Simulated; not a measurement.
# Timings for CH7GeNO: LDA, CCSD(T) and more

CH7GeNO (SMILES [CH3][GeH]([NH2])[OH]) has 11 atoms, and is taken here as neutral and with spin multiplicity 1. A run at the CCSD(T)/def2-TZVPP level (239 basis functions) needed 74 s, on 4 threads of an Intel Xeon Platinum 8581C (Emerald Rapids).

Neighbour distances include: Ge–O 1.78 Å, Ge–N 1.84 Å, Ge–C 1.94 Å, Ge–H 1.54 Å. Single points, run with an electronic-structure code. Hardware for each run: 4 threads of an Intel Xeon Platinum 8581C (Emerald Rapids).

| Method | Basis | Energy (hartree) | Correlation energy (hartree) | HOMO–LUMO gap (eV) | Dipole (D) | Wall time | Notes |
| --- | --- | --- | --- | --- | --- | --- | --- |
| LDA | def2-TZVPP (239 functions) | −2244.86812 | – | 5.92 | – | 0.90 s |  |
| BLYP-D4 | def2-TZVPP (239 functions) | −2249.43093 | – | 5.74 | – | 1.3 s |  |
| B97M-V | def2-TZVPP (239 functions) | −2249.00351 | – | 6.50 | – | 4.0 s |  |
| r²SCAN-D4 | def2-TZVPP (239 functions) | −2249.32294 | – | 6.88 | 2.27 | 2.4 s | also forces |
| BHLYP-D4 | def2-TZVPP (239 functions) | −2249.31430 | – | 10.18 | – | 2.0 s |  |
| HSE06-D4 | def2-TZVPP (239 functions) | −2248.96215 | – | 7.42 | – | 2.3 s |  |
| PBE0-D4 | def2-TZVPP (239 functions) | −2248.97104 | – | 8.20 | – | 1.9 s |  |
| PBE-QIDH | def2-TZVPP (239 functions) | −2248.62131 | – | – | – | 3.5 s | 12 frozen orbitals |
| MP2 | def2-QZVPP (470 functions) | −2248.01156 | −1.21050 | – | – | 16 s | 12 frozen orbitals |
| RPA@PBE | def2-TZVPP (239 functions) | −2248.11674 | −1.42649 | – | – | 3.3 s | 12 frozen orbitals |
| CCSD(T) | def2-TZVPP (239 functions) | −2247.70956 | −0.95911 | – | – | 74 s | 12 frozen orbitals |

At the same numerical settings on the same kind of machine, PBE-QIDH/def2-TZVPP took about 2.7 times as long as BLYP-D4/def2-TZVPP, RPA@PBE/def2-TZVPP about 2.5 times and CCSD(T)/def2-TZVPP about 57 times. No ratio to BLYP-D4/def2-TZVPP is drawn for r²SCAN-D4/def2-TZVPP or MP2/def2-QZVPP, since the runs differ in settings.

The CCSD(T)/def2-TZVPP run was launched with `dft run in.yaml --threads 4 --pin off --events-out ev --progress --plain --max-ram 10444MiB`.

Times are wall-clock times, each measured once on a shared host, where other jobs can slow it. The times of the program are those of a development build of December 2026. Unless noted, its times include a search for a lower state from other starts. The results hold for the settings shown, and need not be converged.
